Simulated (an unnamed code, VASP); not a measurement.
What r²SCAN cost for Na3GaAs2

The system is a crystal of composition Na3GaAs2. A relaxation of cell and atoms at the r²SCAN+rVV10 level (6 atoms, 6×6×4 k mesh) took 65 min in VASP, with 1 MPI rank on an Intel Xeon.

Starting cell: 6 atoms, space group P-3m1, edges of 4.818, 4.818 and 6.176 Å, angles of 90°, 90° and 120°, 20.70 Å³ per atom. Relaxation of cell and atoms, computed with VASP 6.6.1. Settings: plane waves to 550 eV with PAW (As, Ga_d, Na_pv); a 6×6×4 k mesh; no spin polarisation. r²SCAN+rVV10 took 65 min with 1 MPI rank on an Intel Xeon. Result: relaxed volume 20.42 Å³/atom, no gap.

The time of r²SCAN+rVV10 includes a first relaxation with PBE, which took 15 min.

Starting cell: 6 atoms, space group P-3m1, edges of 4.466, 4.466 and 7.271 Å, angles of 90°, 90° and 120°, 20.93 Å³ per atom. Relaxation of cell and atoms, computed with the unnamed code. Settings: plane waves to 420 eV with PAW; a 6×6×4 k mesh; no spin polarisation; PBEsol. Result: relaxed volume 20.70 Å³/atom, no gap.

Each step of the r²SCAN+rVV10 run was launched with:
    mpirun -np 1 vasp_std > vasp.out

Times are wall-clock times, each measured once on a shared host, where other jobs can slow it. The results hold for the settings shown, and need not be converged.
